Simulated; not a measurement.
# The cost of calculations on AlSi2H4F

AlSi2H4F (SMILES [F][AlH2-][Si+]=[SiH2]) has 8 atoms, and is taken here as neutral and with spin multiplicity 1. A run at the r²SCAN-D4/def2-SVP level (88 basis functions) finished in 4.2 s, on 1 thread of an Intel Xeon at 2.5 GHz (Skylake/Cascade Lake).

Neighbour distances include: Si–Si 2.21 Å, Al–Si 2.49 Å, Al–F 1.67 Å, Si–H 1.47 to 1.48 Å. Single points, run with an electronic-structure code. Each one ran with 1 thread of an Intel Xeon at 2.5 GHz (Skylake/Cascade Lake).

| Method | Basis | Energy (hartree) | HOMO–LUMO gap (eV) | Wall time | Notes |
| --- | --- | --- | --- | --- | --- |
| r²SCAN-D4 | def2-SVP (88 functions) | −923.13537 | 0.79 | 4.2 s | no search from other starts |
| HF | STO-3G (36 functions) | −910.42922 | – | 0.66 s |  |

No ratio is drawn from the two times, since the runs differ in settings.

The r²SCAN-D4/def2-SVP run was launched with `dft run input.yaml --threads 1 --pin off --max-ram 2610MiB --events-out events.jsonl --progress --plain --runs-dir runs`.

Times are wall-clock times, each measured once on a shared host, where other jobs can slow it. The program was a development build of December 2026, and later builds may differ in speed. Unless noted, its times include a search for a lower state from other starts. The results hold for the settings shown, and need not be converged.
